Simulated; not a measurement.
# How long does r²SCAN take for C3H3F3S?

C3H3F3S (SMILES CSC(F)=C(F)F) has 10 atoms, and is taken here as neutral and with spin multiplicity 1. A run at the r²SCAN-D4/def2-SVP level (117 basis functions) finished in 1.6 s, on 2 threads of an Intel Xeon Platinum 8488C (Sapphire Rapids). Every run below took under ten seconds.

Neighbour distances: C–S 1.76 to 1.82 Å, C–F 1.33 to 1.34 Å, C–C 1.33 Å, C–H 1.09 Å. Single points, run with an electronic-structure code. Each run used 2 threads of an Intel Xeon Platinum 8488C (Sapphire Rapids).

| Method | Basis | Energy (hartree) | Wall time | Notes |
| --- | --- | --- | --- | --- |
| r²SCAN-D4 | def2-SVP (117 functions) | −813.12461 | 1.6 s | no search from other starts |
| HF | STO-3G (42 functions) | −801.21180 | 0.30 s |  |

No cost ratio is given, since the runs differ in settings.

The r²SCAN-D4/def2-SVP run was launched with `dft run input.yaml --threads 2 --pin off --max-ram 4350MiB --events-out events.jsonl --progress --plain --runs-dir runs`.

Times are wall-clock times, each measured once on a host shared with other jobs, which makes it rough. The program was a development build of December 2026, and later builds may differ in speed. Unless noted, its times include a search for a lower state from other starts. Results belong to these settings; their convergence is not shown here.
